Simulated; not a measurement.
# The cost of calculations on W23Se49

The system is a supercell of composition W23Se49 with a charge of +1 per cell. A run at the HSE06 level (72 atoms, 1×1×1 shifted k mesh) finished in 2.7 min, on one NVIDIA H100 GPU and 4 threads of an AMD EPYC 7R13 (Zen 3), building on an earlier run. Every run below took under five minutes.

Cell: 72 atoms, edges of 11.258, 11.258 and 12.826 Å, angles of 90°, 90° and 120°, 19.55 Å³ per atom. Single points with forces, computed with an electronic-structure code. Settings: spin-polarised; total moment held. Each run used one NVIDIA H100 GPU and 4 threads of an AMD EPYC 7R13 (Zen 3).

| Method | Basis | k mesh | Gap (eV) | Largest force (eV/Å) | Net moment (μB) | Wall time | Notes |
| --- | --- | --- | --- | --- | --- | --- | --- |
| PBE | PAW (an earlier set), 420 eV | 1×1×1 shifted | 0.19 | 0.018 | 1.00 | 8.1 s | started from an earlier run |
| r²SCAN | PAW (an earlier set), 500 eV | 2×2×2 shifted | 0.28 | 0.425 | 1.00 | 37 s |  |
| HSE06 | PAW (an earlier set), 420 eV | 1×1×1 shifted | – | 0.585 | – | 2.7 min | started from an earlier run; also populations, field gradients and analysis of states |

No ratio to PBE is drawn for r²SCAN or HSE06, since the runs differ in settings. At one k point in this cell, the results of HSE06 may be off.

Each time is the wall time of a single run on a shared host, where other jobs can slow it. Other jobs may have used the GPU too. The times of the program are those of a development build of December 2026. With spin, its times can include a search for a lower state. Gaps lie between the cell's highest filled and lowest empty level on the k mesh. The results hold for the settings shown, and need not be converged.
